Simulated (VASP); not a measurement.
Timings for TiAl30O48: PBE and r²SCAN

The system is a supercell of composition TiAl30O48 with a charge of −1 per cell. A run at the r²SCAN level (79 atoms, 1×1×1 k mesh) needed 13 min in VASP, on one NVIDIA H100 GPU and 1 MPI rank on an AMD EPYC 7R13 (Zen 3).

Cell: 79 atoms, edges of 10.361 Å, angles of 55.3°, 8.87 Å³ per atom. Single points with forces, stress and populations, computed with VASP 6.6.1. Settings: a 1×1×1 k mesh; spin-polarised; total moment held. Each one ran with one NVIDIA H100 GPU and 1 MPI rank on an AMD EPYC 7R13 (Zen 3).

Method  Basis                       Largest force (eV/Å)  Net moment (μB)  Wall time  Notes
PBE     PAW (Al, O, Ti_sv), 520 eV  0.060                 1.00             7.6 min
r²SCAN  PAW (Al, O, Ti_sv), 580 eV  0.219                 1.00             13 min     also fields on a grid

No ratio is drawn from the two times, since the runs differ in settings. The time of r²SCAN includes a first step with PBE, which took 3.3 min. A busy host probably lengthened the runs of PBE and r²SCAN.

Each step of the r²SCAN run was launched with:
    mpirun -np 1 vasp_gam > vasp.out

Times are wall-clock times, each measured once on a shared host, where other jobs can slow it. Other jobs may have used the GPU too. The 1×1×1 mesh is coarse, and a denser one would cost more. Results belong to these settings; their convergence is not shown here.
